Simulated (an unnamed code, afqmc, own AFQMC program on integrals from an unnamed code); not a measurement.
# GeSi2H6: results and run times by method

GeSi2H6 has 9 atoms, and is taken here with a charge of +1 and with spin multiplicity 2. A run at the CCSD(T)/def2-QZVPP level (409 basis functions) finished in 1.9 min in the unnamed code, on one NVIDIA H100 GPU and 1 thread of an AMD EPYC 7R13 (Zen 3).

Neighbour distances: Ge–Si 2.39 Å, Si–Si 2.34 Å, Ge–H 1.53 Å, Si–H 1.49 Å. The geometry need not be a minimum. Single points, computed with the unnamed code. Settings: unrestricted.

| Method | Basis | Energy (hartree) | Correlation energy (hartree) | Wall time | Hardware | Notes |
| --- | --- | --- | --- | --- | --- | --- |
| PBE | def2-TZVP (158 functions) | −2658.63602 | – | 18 s | 1 thread, AMD EPYC 7R13 (Zen 3) |  |
| r²SCAN | def2-TZVP (158 functions) | −2659.19365 | – | 55 s | 1 thread, AMD EPYC 7R13 (Zen 3) |  |
| B3LYP | def2-TZVP (158 functions) | −2659.34659 | – | 35 s | 1 thread, AMD EPYC 7R13 (Zen 3) |  |
| PBE0 | def2-TZVP (158 functions) | −2658.74903 | – | 33 s | 1 thread, AMD EPYC 7R13 (Zen 3) |  |
| ωB97M-V | def2-TZVP (158 functions) | −2659.07149 | – | 85 s | 1 thread, AMD EPYC 7R13 (Zen 3) |  |
| B2PLYP | def2-TZVP (158 functions) | −2658.58235 | – | 29 s | 1 thread, AMD EPYC 7R13 (Zen 3) | 24 frozen orbitals |
| CCSD(T) | def2-TZVPP (216 functions) | −2656.81746 | −0.40639 | 15 s | 1 × NVIDIA H100 + 1 thread, AMD EPYC 7R13 (Zen 3) | 24 frozen orbitals |
| CCSD(T) | def2-QZVPP (409 functions) | −2656.89752 | −0.42634 | 1.9 min | 1 × NVIDIA H100 + 1 thread, AMD EPYC 7R13 (Zen 3) | 24 frozen orbitals |

No ratio to PBE/def2-TZVP is drawn for the higher levels, because of different hardware or settings or searches for a lower state.

The geometry is the same as above. Single point, computed with afqmc (an in-house AFQMC program). Settings: def2-TZVP (158 functions); unrestricted; 17 correlated electrons; integrals made beforehand. AFQMC/CISD (phaseless, with the CISD trial state; statistical error 0.49 millihartree) result: energy −2656.80326 hartree.

The CCSD(T)/def2-QZVPP run was launched with `dft run in.yaml --threads 1 --pin off --events-out ev --progress --plain --max-ram 16896MiB --backend cuda --devices 0, --max-vram 18GiB`.

Each time is the wall time of a single run on a host shared with other jobs, which makes it rough. Other jobs may have used the GPU too. The times of the unnamed code are those of a development build of December 2026. Unless noted, its times include a search for a lower state from other starts. The results hold for the settings shown, and need not be converged.
